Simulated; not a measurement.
# C2H5NOSi: results and run times by method

C2H5NOSi (SMILES O[SiH2]C1=NC1) has 10 atoms, and is taken here as neutral and with spin multiplicity 1. A run at the CCSD(T)/def2-TZVPP level (236 basis functions) took 1.7 min, on 4 threads of an Arm Neoverse V1. Every run below took under five minutes.

Neighbour distances include: Si–O 1.64 Å, Si–C 1.86 Å, C–N 1.26 to 1.50 Å, C–C 1.46 Å. Single points, run with an electronic-structure code. Each one ran with 4 threads of an Arm Neoverse V1.

| Method | Basis | Energy (hartree) | Correlation energy (hartree) | HOMO–LUMO gap (eV) | Dipole (D) | Wall time | Notes |
| --- | --- | --- | --- | --- | --- | --- | --- |
| PBE-D4 | def2-TZVPP (236 functions) | −498.36568 | – | 4.18 | 1.28 | 2.1 s | also forces |
| r²SCAN-D4 | def2-TZVPP (236 functions) | −498.61642 | – | 4.58 | 1.33 | 4.2 s | also forces |
| B3LYP-D4 | def2-TZVPP (236 functions) | −498.79113 | – | 6.12 | 1.40 | 3.8 s | also forces |
| PBE0-D4 | def2-TZVPP (236 functions) | −498.39927 | – | 6.58 | – | 2.3 s |  |
| ωB97X-V | def2-TZVPP (236 functions) | −498.64474 | – | 11.31 | – | 6.5 s |  |
| B2PLYP | def2-TZVPP (236 functions) | −498.47695 | – | – | – | 4.6 s | 9 frozen orbitals |
| MP2 | def2-QZVPP (448 functions) | −497.92016 | −0.93833 | – | – | 20 s | 9 frozen orbitals |
| CCSD(T) | def2-TZVPP (236 functions) | −497.90603 | −0.94309 | – | – | 1.7 min | 9 frozen orbitals |

At the same numerical settings on the same kind of machine, r²SCAN-D4/def2-TZVPP took about 2.0 times as long as PBE-D4/def2-TZVPP, and B3LYP-D4/def2-TZVPP about 1.8 times. No ratio to PBE-D4/def2-TZVPP is drawn for the other higher levels, since the runs differ in settings.

The CCSD(T)/def2-TZVPP run was launched with `dft run in.yaml --threads 4 --pin off --events-out ev --progress --plain --max-ram 10444MiB`.

Each time is the wall time of a single run on a shared host, where other jobs can slow it. The program was a development build of December 2026, and later builds may differ in speed. Unless noted, its times include a search for a lower state from other starts. The results hold for the settings shown, and need not be converged.
